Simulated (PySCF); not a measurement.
# What PBE and PBE0 cost for CH4BF3GeO2

CH4BF3GeO2 (SMILES O[B](O)[GeH2][C](F)(F)F) has 12 atoms, and is taken here as neutral and with spin multiplicity 1. An NMR calculation at the PBE0/pcSseg-1 level (180 basis functions) finished in 12 s in PySCF, on 1 thread of an AMD EPYC 9R45 (Zen 5). Every run below took under a minute.

Neighbour distances include: Ge–C 2.02 Å, B–Ge 2.06 Å, C–F 1.34 to 1.37 Å, B–O 1.34 Å. NMR calculations, computed with PySCF 2.14.0 (with in-house routines). Settings: density fitting.

| Method | Basis | Mean C shielding (ppm) | Mean H shielding (ppm) | HOMO–LUMO gap (eV) | Wall time | Hardware | Notes |
| --- | --- | --- | --- | --- | --- | --- | --- |
| KT3 | 6-31G* (138 functions) | 60.4 | 28.18 | 6.12 | 24 s | 1 thread, Arm Neoverse V1 |  |
| PBE | pcSseg-1 (180 functions) | 32.6 | 26.94 | 5.96 | 38 s | 1 thread, Arm Neoverse V1 | also fields on a grid |
| PBE0 | pcSseg-1 (180 functions) | 42.7 | 27.03 | 8.25 | 12 s | 1 thread, AMD EPYC 9R45 (Zen 5) | also field gradients |

No ratio to PBE/pcSseg-1 is drawn for PBE0/pcSseg-1, since the runs differ in hardware and settings.

Times are wall-clock times, each measured once on a shared host, where other jobs can slow it. Results belong to these settings; their convergence is not shown here.
